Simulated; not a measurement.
# CH6FInSn at 2 levels of theory: results, times and hardware

CH6FInSn has 10 atoms, and is taken here as neutral and with spin multiplicity 1. A run at the r²SCAN-D4/def2-SVP level (110 basis functions) took 1.8 s, on 2 threads of an Intel Xeon 6975P-C (Granite Rapids).

Neighbour distances include: In–Sn 3.50 Å, Sn–F 2.41 Å, In–F 2.26 Å, Sn–H 1.89 to 1.90 Å. No bond of normal length joins CH4 and InSnH2F, which come within 2.76 Å. Single points, computed with an electronic-structure code. Each run used 2 threads of an Intel Xeon 6975P-C (Granite Rapids).

| Method | Basis | Energy (hartree) | HOMO–LUMO gap (eV) | Wall time | Notes |
| --- | --- | --- | --- | --- | --- |
| r²SCAN-D4 | def2-SVP (110 functions) | −546.00014 | 3.50 | 1.8 s | no search from other starts; core potential |
| HF | STO-3G (70 functions) | −11784.99370 | – | 0.93 s |  |

No ratio is drawn from the two times, since the runs differ in settings.

The r²SCAN-D4/def2-SVP run was launched with `dft run input.yaml --threads 2 --pin off --max-ram 4350MiB --events-out events.jsonl --progress --plain --runs-dir runs`.

Times are wall-clock times, each measured once on a shared host, where other jobs can slow it. The program was a development build of December 2026, and later builds may differ in speed. Unless noted, its times include a search for a lower state from other starts. The results hold for the settings shown, and need not be converged.
